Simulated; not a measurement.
What PBEsol and r²SCAN cost for Sn3Si

The system is a periodic cell of composition Sn3Si. A run at the r²SCAN level (64 atoms, 1×1×1 shifted k mesh) took 5.7 s, on one NVIDIA GB200 GPU and 8 threads of an Arm Neoverse V2. Every run below took under ten seconds.

Cell: 64 atoms, space group P1, edges of 12.514 Å, angles of 90°, 30.62 Å³ per atom. Single point with forces, populations and analysis of states, computed with an electronic-structure code. Settings: plane waves to 500 eV with PAW; a 1×1×1 shifted k mesh; no spin polarisation; symmetry off. r²SCAN took 5.7 s on one NVIDIA GB200 GPU and 8 threads of an Arm Neoverse V2. Result: gap 0.69 eV, largest force 0.036 eV/Å.

Starting cell: 64 atoms, space group P1, edges of 12.526 Å, angles of 90°, 30.71 Å³ per atom. Relaxation of the atoms and part of the cell, computed with an electronic-structure code. Further output: populations. Settings: plane waves to 420 eV with PAW; a 1×1×1 shifted k mesh; no spin polarisation; symmetry off. PBEsol took 6.2 s on one NVIDIA GB200 GPU and 8 threads of an Arm Neoverse V2. Result: relaxed volume 30.62 Å³/atom, gap 0.37 eV.

The r²SCAN run was launched with:
    dft run in.yaml --threads 8 --pin off --max-ram 118750MiB --runs-dir r --events-out ev --progress --plain --backend cuda --devices 0, --max-vram 170GiB

Times are wall-clock times, each measured once on a shared host, where other jobs can slow it. Other jobs may have used the GPU too. The times of the program are those of a development build of December 2026. Gaps are read on the k mesh, which can miss the band edges. The results hold for the settings shown, and need not be converged.
